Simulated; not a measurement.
# The cost of calculations on Ge11N16H

The system is a supercell of composition Ge11N16H with a charge of −1 per cell. A run at the PBE0 level (28 atoms, 1×1×1 shifted k mesh) took 64 s, on 8 threads of an AMD EPYC 7R43 (Zen 3), building on an earlier run. Every run below took under five minutes.

Cell: 28 atoms, edges of 8.131, 8.131 and 6.229 Å, angles of 90°, 90° and 120°, 12.74 Å³ per atom. Single points with forces, run with an electronic-structure code. Settings: plane waves to 420 eV with PAW (an earlier set); a 1×1×1 shifted k mesh; spin-polarised; total moment held. Hardware for each run: 8 threads of an AMD EPYC 7R43 (Zen 3).
- PBE: 8.0 s; gap 0.10 eV, largest force 1.538 eV/Å, net moment 2.00 μB
- PBE0 (started from an earlier run): 64 s; gap 1.88 eV, largest force 2.074 eV/Å, net moment 2.00 μB

No cost ratio is given, since the runs differ in settings. The gap is 1.78 eV wider with PBE0 than with PBE. At one k point in this cell, the results of PBE0 may be off. The forces show that the atoms are well away from equilibrium.

The PBE0 run was launched with `dft run input.yaml --threads 8 --pin off --max-ram 18841MiB --backend cpu --events-out ev --progress --plain --runs-dir out`.

Each time is the wall time of a single run on a shared host, where other jobs can slow it. The times of the program are those of a development build of December 2026. With spin, its times can include a search for a lower state. Gaps lie between the cell's highest filled and lowest empty level on the k mesh. The 1×1×1 mesh is coarse, and a denser one would cost more. The results hold for the settings shown, and need not be converged.
